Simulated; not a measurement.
What PBE and HSE06 cost for BCl3

The system is a crystal of composition BCl3. A run at the HSE06 level (8 atoms, 6×6×2 k mesh) needed 92 s, on one NVIDIA H100 GPU and 2 threads of an AMD EPYC 7R13 (Zen 3). Every run below took under five minutes.

Cell: 8 atoms, space group P6_3/m, edges of 6.006, 6.006 and 6.353 Å, angles of 90°, 90° and 120°, 24.81 Å³ per atom. Single points with forces, stress and bands on a path, run with an electronic-structure code. Settings: no spin polarisation.

Method  Basis        k mesh  Gap (eV)  Pressure (GPa)  Largest force (eV/Å)  Wall time  Hardware                                            Notes
PBE     PAW, 420 eV  6×6×4   4.44      1.9             0.073                 9.4 s      2 threads, AMD EPYC 7R13 (Zen 3)
r²SCAN  PAW, 500 eV  6×6×4   4.97      0.6             0.046                 8.8 s      2 threads, AMD EPYC 7R13 (Zen 3)
HSE06   PAW, 420 eV  6×6×2   5.91      0.8             0.220                 92 s       1 × NVIDIA H100 + 2 threads, AMD EPYC 7R13 (Zen 3)
PBE0    PAW, 420 eV  6×6×2   6.69      0.8             0.226                 1.7 min    1 × NVIDIA H100 + 2 threads, AMD EPYC 7R13 (Zen 3)  also fields on a grid

No ratio to PBE is drawn for r²SCAN, HSE06 or PBE0, since the runs differ in hardware or settings.

Starting cell: 8 atoms, space group P6_3/m, edges of 6.182, 6.182 and 6.646 Å, angles of 90°, 90° and 120°, 27.50 Å³ per atom. Relaxations of cell and atoms, run with an electronic-structure code. Settings: a 6×6×4 k mesh; no spin polarisation.

Method      Basis        Relaxed volume (Å³/atom)  Gap (eV)  Wall time  Hardware
PBE-D3(BJ)  PAW, 420 eV  26.81                     4.53      37 s       1 thread, Arm Neoverse V2
r²SCAN      PAW, 500 eV  27.69                     5.15      91 s       1 thread, Arm Neoverse V1

No ratio is drawn from the two times, since the runs differ in hardware and settings.

The r²SCAN (relaxation) run was launched with:
    dft run input.yaml --threads 1 --pin off --max-ram 2560MiB --backend cpu --events-out ev --progress --plain --runs-dir out

Each time is the wall time of a single run on a host shared with other jobs, which makes it rough. Other jobs may have used the GPU too. The program was a development build of December 2026, and later builds may differ in speed. Gaps are read on the k mesh, which can miss the band edges. Results belong to these settings; their convergence is not shown here.
